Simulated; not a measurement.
What PBE and CCSD(T) cost for NiP2HF7

NiP2HF7 has 11 atoms, and is taken here as neutral and with spin multiplicity 1. A run at the CCSD(T)/def2-SVP level (170 basis functions) needed 2.6 min, on 4 threads of an Intel Xeon Platinum 8175M (Skylake), building on an earlier run. Every run below took under five minutes.

Neighbour distances: Ni–P 2.08 Å, Ni–F 1.81 Å, P–F 1.60 Å, Ni–H 1.46 Å. Single points, computed with an electronic-structure code. Settings: no search from other starts; started from an earlier run. Each one ran with 4 threads of an Intel Xeon Platinum 8175M (Skylake).

Method     Basis                      Energy (hartree)  Correlation energy (hartree)  HOMO–LUMO gap (eV)  Dipole (D)  Wall time  Notes
LDA        def2-TZVP (342 functions)  −2881.64874       –                             2.75                –           4.7 s
PBE-D4     def2-TZVP (342 functions)  −2890.00399       –                             2.79                2.55        7.0 s      also forces
r²SCAN-D4  def2-TZVP (342 functions)  −2890.84376       –                             3.26                –           11 s
PBE0-D4    def2-TZVP (342 functions)  −2889.99668       –                             6.00                –           16 s
ωB97X-V    def2-TZVP (342 functions)  −2890.64968       –                             10.68               –           26 s
MP2        def2-TZVP (342 functions)  −2888.22441       −2.77792                      –                   –           23 s       22 frozen orbitals
RPA@PBE    def2-TZVP (342 functions)  −2889.24088       −4.05213                      –                   –           18 s       22 frozen orbitals
CCSD(T)    def2-SVP (170 functions)   −2886.11858       −2.06724                      –                   –           2.6 min    22 frozen orbitals

No ratio to PBE-D4/def2-TZVP is drawn for the higher levels, since the runs differ in settings.

The CCSD(T)/def2-SVP run was launched with:
    dft run in.yaml --threads 4 --pin off --events-out ev --progress --plain --max-ram 8704MiB

Times are wall-clock times, each measured once on a host shared with other jobs, which makes it rough. The times of the program are those of a development build of December 2026. The results hold for the settings shown, and need not be converged.
